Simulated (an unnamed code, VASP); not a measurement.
# RbN3Te2: results and run times by method

The system is a crystal of composition RbN3Te2. A relaxation of cell and atoms at the r²SCAN+rVV10 level (6 atoms, 12×12×4 k mesh) took 1.8 min in the unnamed code, on 2 threads of an Arm Neoverse V1.

Starting cell: 6 atoms, space group P-3m1, edges of 3.436, 3.436 and 9.542 Å, angles of 90°, 90° and 120°, 16.26 Å³ per atom. Relaxation of cell and atoms, computed with the unnamed code. Settings: plane waves to 500 eV with PAW; a 12×12×4 k mesh; no spin polarisation. r²SCAN+rVV10 took 1.8 min on 2 threads of an Arm Neoverse V1. Result: relaxed volume 16.45 Å³/atom, no gap.

The cell is the same as at the start above. Single point with forces and stress, run with VASP 6.6.1. Settings: plane waves to 600 eV with PAW (N, Rb_sv, Te); a 6×6×2 k mesh; no spin polarisation. PBEsol result: no gap, pressure −0.1 GPa, largest force 0.039 eV/Å.

The r²SCAN+rVV10 run was launched with `dft run input.yaml --threads 2 --pin off --max-ram 2211MiB --backend cpu --events-out ev --progress --plain --runs-dir out`.

Times are wall-clock times, each measured once on a host shared with other jobs, which makes it rough. The times of the unnamed code are those of a development build of December 2026. Results belong to these settings; their convergence is not shown here.
